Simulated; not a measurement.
# BSiNH5Cl at 3 levels of theory: results, times and hardware

BSiNH5Cl (SMILES B[SiH](N)Cl) has 9 atoms, and is taken here as neutral and with spin multiplicity 1. A geometry optimisation at the B3LYP-D4/def2-SVP level (89 basis functions) needed 58 s, on 1 thread of an AMD EPYC 7R43 (Zen 3).

Neighbour distances at the start include: Si–Cl 2.05 Å, Si–N 1.77 Å, B–Si 1.88 Å, Si–H 1.50 Å. Geometry optimisations, run with an electronic-structure code. Settings: def2-SVP (89 functions).
- PBE-D4: 21 s on 2 threads of an AMD EPYC 9B14; energy −831.59378 hartree, dipole 3.71 D
- B3LYP-D4: 58 s on 1 thread of an AMD EPYC 7R43 (Zen 3); energy −832.09203 hartree, dipole 2.44 D
- PBE0: 69 s on 1 thread of an Arm Neoverse V2; energy −831.66783 hartree, dipole 3.59 D

No ratio to PBE-D4 is drawn for B3LYP-D4 or PBE0, since the runs differ in hardware and settings.

The B3LYP-D4 run was launched with `dft run input.yaml --threads 1 --pin off --max-ram 2048MiB --backend cpu --events-out ev --progress --plain --runs-dir out`.

Each time is the wall time of a single run on a shared host, where other jobs can slow it. The times of the program are those of a development build of December 2026. Unless noted, its times include a search for a lower state from other starts. The results hold for the settings shown, and need not be converged.
